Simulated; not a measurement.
Timings for Si3PH3: HF and r²SCAN

Si3PH3 (SMILES [Si]1=[SiH]P[SiH]=1) has 7 atoms, and is taken here as neutral and with spin multiplicity 1. A run at the r²SCAN-D4/def2-SVP level (87 basis functions) finished in 2.9 s, on 1 thread of an Arm Neoverse V2.

Neighbour distances: Si–P 2.24 Å, Si–Si 2.29 Å, P–H 1.37 Å, Si–H 1.48 Å. Single points, computed with an electronic-structure code. Hardware for each run: 1 thread of an Arm Neoverse V2.

Method     Basis                    Energy (hartree)  HOMO–LUMO gap (eV)  Wall time  Notes
r²SCAN-D4  def2-SVP (87 functions)  −1211.03891       0.63                2.9 s      no search from other starts
HF         STO-3G (39 functions)    −1195.26652       –                   0.22 s

No ratio is drawn from the two times, since the runs differ in settings.

The r²SCAN-D4/def2-SVP run was launched with:
    dft run input.yaml --threads 1 --pin off --max-ram 2610MiB --events-out events.jsonl --progress --plain --runs-dir runs

Each time is the wall time of a single run on a shared host, where other jobs can slow it. The times of the program are those of a development build of December 2026. Unless noted, its times include a search for a lower state from other starts. The results hold for the settings shown, and need not be converged.
